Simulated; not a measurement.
# What r²SCAN and PBE0 cost for C5H7AlO

C5H7AlO (SMILES [CH][C][Al-2]([CH3])[O][CH+][CH2+]) has 14 atoms, and is taken here as neutral and with spin multiplicity 3, which need not be its ground state. A run at the PBE0/def2-SVPD level (203 basis functions) needed 7.8 s, on 2 threads of an Intel Xeon 6975P-C (Granite Rapids).

Neighbour distances include: Al–O 1.73 Å, Al–C 1.92 to 1.94 Å, C–O 1.35 Å, C–C 1.23 to 1.35 Å. Single point, computed with an electronic-structure code. Settings: def2-SVPD (203 functions); unrestricted. PBE0 took 7.8 s on 2 threads of an Intel Xeon 6975P-C (Granite Rapids). Result: energy −511.53504 hartree.

Another geometry was used too. Neighbour distances include: Al–O 1.66 Å, Al–C 1.95 to 1.99 Å, C–O 1.34 Å, C–C 1.21 to 1.32 Å. Single point, run with an electronic-structure code. Settings: def2-SVP (137 functions); unrestricted; no search from other starts. r²SCAN-D4 took 5.7 s on 2 threads of an Intel Xeon 6975P-C (Granite Rapids). Result: energy −511.75527 hartree.

The PBE0/def2-SVPD run was launched with `dft run input.yaml --threads 2 --pin off --max-ram 5220MiB --events-out events.jsonl --progress --plain --runs-dir runs`.

Each time is the wall time of a single run on a host shared with other jobs, which makes it rough. The times of the program are those of a development build of December 2026. Unless noted, its times include a search for a lower state from other starts. Results belong to these settings; their convergence is not shown here.
